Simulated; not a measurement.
What PBE and HSE06 cost for ZrZnN2

The system is a periodic cell of composition ZrZnN2. A run at the HSE06 level (4 atoms, 6×6×6 k mesh) took 4.0 min, on 4 threads of an Arm Neoverse N1. Every run below took under five minutes.

Cell: 4 atoms, edges of 5.343, 5.319 and 5.331 Å, angles of 34.7°, 36° and 35.4°, 11.32 Å³ per atom. Single points with forces, stress and bands on a path, run with an electronic-structure code. Settings: no spin polarisation. Each run used 4 threads of an Arm Neoverse N1.

Method  Basis        k mesh    Gap (eV)  Pressure (GPa)  Largest force (eV/Å)  Wall time  Notes
PBE     PAW, 420 eV  10×10×10  1.21      3.4             0.045                 17 s       also fields on a grid
r²SCAN  PAW, 500 eV  10×10×10  1.55      0.2             0.005                 38 s
HSE06   PAW, 420 eV  6×6×6     2.23      −1.5            0.239                 4.0 min

No ratio to PBE is drawn for r²SCAN or HSE06, since the runs differ in settings.

The HSE06 run was launched with:
    dft run input.yaml --threads 4 --pin off --max-ram 3686MiB --backend cpu --events-out ev --progress --plain --runs-dir out

Each time is the wall time of a single run on a host shared with other jobs, which makes it rough. The program was a development build of December 2026, and later builds may differ in speed. Gaps are read on the k mesh, which can miss the band edges. Results belong to these settings; their convergence is not shown here.
